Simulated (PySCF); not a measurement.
# What KT2 and PBE0 cost for B2H2S2Cl4

B2H2S2Cl4 has 10 atoms, and is taken here as neutral and with spin multiplicity 1. An NMR calculation at the PBE0/pcSseg-1 level (188 basis functions) took 2.0 min in PySCF, on 1 thread of an Intel Xeon at 2.5 GHz. Every run below took under five minutes.

Neighbour distances: B–Cl 1.79 to 1.80 Å, B–S 2.00 Å, S–H 1.35 Å. NMR calculations, run with PySCF 2.14.0 (with in-house routines). Settings: pcSseg-1 (188 functions); density fitting. Each run used 1 thread of an Intel Xeon at 2.5 GHz.

| Method | Mean H shielding (ppm) | HOMO–LUMO gap (eV) | Wall time | Notes |
| --- | --- | --- | --- | --- |
| KT2 | 26.69 | 5.23 | 2.0 min |  |
| PBE0 | 26.96 | 7.46 | 2.0 min | also field gradients and fields on a grid |

No cost ratio is given, since the runs differ in settings.

Times are wall-clock times, each measured once on a shared host, where other jobs can slow it. The results hold for the settings shown, and need not be converged.
